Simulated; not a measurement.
# How long does r²SCAN take for RhCu3?

The system is a crystal of composition RhCu3. A relaxation of cell and atoms at the r²SCAN level (8 atoms, 12×12×10 k mesh) finished in 3.6 min, on 1 thread of a virtual AMD Turin (Zen 5). Every run below took under five minutes.

Starting cell: 8 atoms, space group P6_3/mmc, edges of 5.179, 5.179 and 4.185 Å, angles of 90°, 90° and 120°, 12.15 Å³ per atom. Relaxations of cell and atoms, computed with an electronic-structure code. Settings: no spin polarisation.

| Method | Basis | k mesh | Relaxed volume (Å³/atom) | Gap (eV) | Wall time | Hardware |
| --- | --- | --- | --- | --- | --- | --- |
| PBE | PAW, 420 eV | 6×6×4 | 12.61 | none | 34 s | 1 thread, Intel Xeon 6975P-C (Granite Rapids) |
| r²SCAN | PAW, 500 eV | 12×12×10 | 12.14 | none | 3.6 min | 1 thread, virtual AMD Turin (Zen 5) |

No ratio is drawn from the two times, since the runs differ in hardware and settings.

The r²SCAN run was launched with `dft run input.yaml --threads 1 --pin off --max-ram 3072MiB --backend cpu --events-out ev --progress --plain --runs-dir out`.

Each time is the wall time of a single run on a shared host, where other jobs can slow it. The program was a development build of December 2026, and later builds may differ in speed. The results hold for the settings shown, and need not be converged.
